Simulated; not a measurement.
# Ni2Se2: results and run times by method

The system is a sheet of composition Ni2Se2. A run at the r²SCAN level (4 atoms, 12×12×1 k mesh) needed 5.2 min, on 1 thread of an Arm Neoverse N1. Every run below took under ten minutes.

Cell: 4 atoms, edges of 3.738, 3.738 and 30.584 Å, angles of 90°, 90° and 120°. Single points with forces, stress, bands on a path, DOS, Bader charges, populations and fields on a grid, run with an electronic-structure code. Settings: a 12×12×1 k mesh; no spin polarisation. Each one ran with 1 thread of an Arm Neoverse N1.
- PBE (plane waves to 420 eV with PAW): 3.2 min; no gap, largest force 0.000 eV/Å
- r²SCAN (plane waves to 500 eV with PAW): 5.2 min; no gap, largest force 0.344 eV/Å

No ratio is drawn from the two times, since the runs differ in settings.

The r²SCAN run was launched with `dft run input.yaml --threads 1 --pin off --max-ram 2560MiB --backend cpu --events-out ev --progress --plain --runs-dir out`.

Times are wall-clock times, each measured once on a host shared with other jobs, which makes it rough. The times of the program are those of a development build of December 2026. The results hold for the settings shown, and need not be converged.
